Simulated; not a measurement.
# The cost of calculations on Ga16N15H

The system is a supercell of composition Ga16N15H with a charge of −1 per cell. A run at the HSE06 level (32 atoms, 1×1×1 shifted k mesh) took 94 s, on 8 threads of an AMD EPYC 7R43 (Zen 3), building on an earlier run. Every run below took under five minutes.

Cell: 32 atoms, edges of 6.437, 6.437 and 10.487 Å, angles of 90°, 90° and 120°, 11.76 Å³ per atom. Single points with forces, computed with an electronic-structure code. Settings: a 1×1×1 shifted k mesh; spin-polarised; total moment held. Hardware for each run: 8 threads of an AMD EPYC 7R43 (Zen 3).

| Method | Basis | Gap (eV) | Largest force (eV/Å) | Net moment (μB) | Wall time | Notes |
| --- | --- | --- | --- | --- | --- | --- |
| PBE | PAW (an earlier set), 550 eV | 0.60 | 0.018 | 1.00 | 7.3 s |  |
| r²SCAN | PAW (an earlier set), 500 eV | 1.02 | 0.167 | 1.00 | 9.7 s |  |
| HSE06 | PAW (an earlier set), 420 eV | 1.56 | 0.247 | 1.00 | 94 s | started from an earlier run; also populations, field gradients and analysis of states |

No ratio to PBE is drawn for r²SCAN or HSE06, since the runs differ in settings. At one k point in this cell, the results of HSE06 may be off.

The HSE06 run was launched with `dft run input.yaml --threads 8 --pin off --max-ram 18841MiB --backend cpu --events-out ev --progress --plain --runs-dir out`.

Times are wall-clock times, each measured once on a host shared with other jobs, which makes it rough. The program was a development build of December 2026, and later builds may differ in speed. With spin, its times can include a search for a lower state. Gaps lie between the cell's highest filled and lowest empty level on the k mesh. The 1×1×1 mesh is coarse, and a denser one would cost more. The results hold for the settings shown, and need not be converged.
